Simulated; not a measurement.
# CH4NS: results and run times by method

CH4NS (SMILES CS[NH]) has 7 atoms, and is taken here as neutral and with spin multiplicity 2. A run at the r²SCAN-D4/def2-SVP level (66 basis functions) took 4.2 s, on 1 thread of an Intel Xeon at 2.5 GHz (Skylake/Cascade Lake). Every run below took under ten seconds.

Neighbour distances: N–S 1.58 Å, C–S 1.84 Å, N–H 1.01 Å, C–H 1.08 to 1.09 Å. Single points, run with an electronic-structure code. Settings: unrestricted. Hardware for each run: 1 thread of an Intel Xeon at 2.5 GHz (Skylake/Cascade Lake).

| Method | Basis | Energy (hartree) | Wall time | Notes |
| --- | --- | --- | --- | --- |
| r²SCAN-D4 | def2-SVP (66 functions) | −493.10862 | 4.2 s | no search from other starts |
| HF | STO-3G (23 functions) | −486.57988 | 0.41 s |  |

No ratio is drawn from the two times, since the runs differ in settings.

The r²SCAN-D4/def2-SVP run was launched with `dft run input.yaml --threads 1 --pin off --max-ram 2610MiB --events-out events.jsonl --progress --plain --runs-dir runs`.

Times are wall-clock times, each measured once on a shared host, where other jobs can slow it. The times of the program are those of a development build of December 2026. Unless noted, its times include a search for a lower state from other starts. The results hold for the settings shown, and need not be converged.
